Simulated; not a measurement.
The cost of calculations on LiO

LiO has 2 atoms, and is taken here as neutral and with spin multiplicity 6, which need not be its ground state. A run at the CCSD(T)/def2-QZVPP level (92 basis functions) needed 6.5 s, on 4 threads of an Arm Neoverse V1. Every run below took under a minute.

Neighbour distances: Li–O 2.39 Å. Single points, run with an electronic-structure code. Settings: def2-QZVPP (92 functions); unrestricted.

Method   Energy (hartree)  Correlation energy (hartree)  Wall time  Hardware                    Notes
BLYP     −82.17644         –                             6.0 s      1 thread, Arm Neoverse V1
PBE      −82.09326         –                             4.8 s      1 thread, Arm Neoverse V1
B97M-V   −82.20509         –                             47 s       1 thread, Arm Neoverse V1
r²SCAN   −82.16653         –                             8.5 s      1 thread, Arm Neoverse V1
HF       −81.92584         –                             1.5 s      1 thread, Arm Neoverse V1
B3LYP    −82.20223         –                             6.0 s      1 thread, Arm Neoverse V1
PBE0     −82.11233         –                             6.0 s      1 thread, Arm Neoverse V1
ωB97M-V  −82.16233         –                             23 s       1 thread, Arm Neoverse V1
B2PLYP   −82.14519         –                             3.7 s      1 thread, Arm Neoverse V1   2 frozen orbitals
CCSD(T)  −82.05736         −0.13152                      6.5 s      4 threads, Arm Neoverse V1  2 frozen orbitals

No ratio to PBE is drawn for the higher levels, because of different hardware or searches for a lower state.

The CCSD(T) run was launched with:
    dft run in.yaml --threads 4 --pin off --events-out ev --progress --plain --max-ram 9574MiB

Each time is the wall time of a single run on a host shared with other jobs, which makes it rough. The program was a development build of December 2026, and later builds may differ in speed. Unless noted, its times include a search for a lower state from other starts. Results belong to these settings; their convergence is not shown here.
